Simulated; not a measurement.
# C28H42O7 at 3 levels of theory: results, times and hardware

C28H42O7 has 77 atoms, and is taken here with a charge of −1 and with spin multiplicity 2. A run at the PBE0-D4/def2-SVP level (700 basis functions) finished in 12 s, on one NVIDIA H100 GPU and 2 threads of an AMD EPYC 7R13 (Zen 3). Every run below took under a minute.

Neighbour distances: C–O 1.22 to 1.48 Å, C–C 1.40 to 1.57 Å, C–H 1.10 to 1.11 Å. Single points, run with an electronic-structure code. Settings: def2-SVP (700 functions); unrestricted; no search from other starts; density fitting. Each one ran with one NVIDIA H100 GPU and 2 threads of an AMD EPYC 7R13 (Zen 3).

| Method | Energy (hartree) | Wall time | Notes |
| --- | --- | --- | --- |
| PBE-D4 | −1615.74992 | 9.0 s | started from an earlier run |
| HF | −1607.50225 | 15 s | started from an earlier run |
| PBE0-D4 | −1615.87303 | 12 s |  |

No ratio to PBE-D4 is drawn for PBE0-D4, since the runs differ in settings. The highest filled level lies above zero in at least one run, where the extra charge is then held only by the finite basis.

The PBE0-D4 run was launched with `dft run in.yaml --threads 2 --pin off --events-out ev --progress --plain --max-ram 22528MiB --backend cuda --devices 0, --max-vram 18GiB`.

Times are wall-clock times, each measured once on a host shared with other jobs, which makes it rough. Other jobs may have used the GPU too. The program was a development build of December 2026, and later builds may differ in speed. Results belong to these settings; their convergence is not shown here.
